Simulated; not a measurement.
# C22H66Si10: results and run times by method

C22H66Si10 has 98 atoms, and is taken here with a charge of +1 and with spin multiplicity 2. A run at the PBE0-D4/def2-SVP level (818 basis functions) finished in 17 s, on one NVIDIA H100 GPU and 4 threads of an AMD EPYC 7R13 (Zen 3). Every run below took under a minute.

Neighbour distances: Si–Si 2.35 to 2.37 Å, Si–C 1.89 to 1.91 Å, C–H 1.10 Å. Single points, computed with an electronic-structure code. Settings: def2-SVP (818 functions); unrestricted; no search from other starts; density fitting. Hardware for each run: one NVIDIA H100 GPU and 4 threads of an AMD EPYC 7R13 (Zen 3).
- PBE-D4 (started from an earlier run): 8.0 s; energy −3768.84605 hartree
- PBE0-D4: 17 s; energy −3769.33226 hartree

No ratio is drawn from the two times, since the runs differ in settings.

The PBE0-D4 run was launched with `dft run in.yaml --threads 4 --pin off --events-out ev --progress --plain --max-ram 41984MiB --backend cuda --devices 0, --max-vram 37GiB`.

Each time is the wall time of a single run on a host shared with other jobs, which makes it rough. Other jobs may have used the GPU too. The program was a development build of December 2026, and later builds may differ in speed. The results hold for the settings shown, and need not be converged.
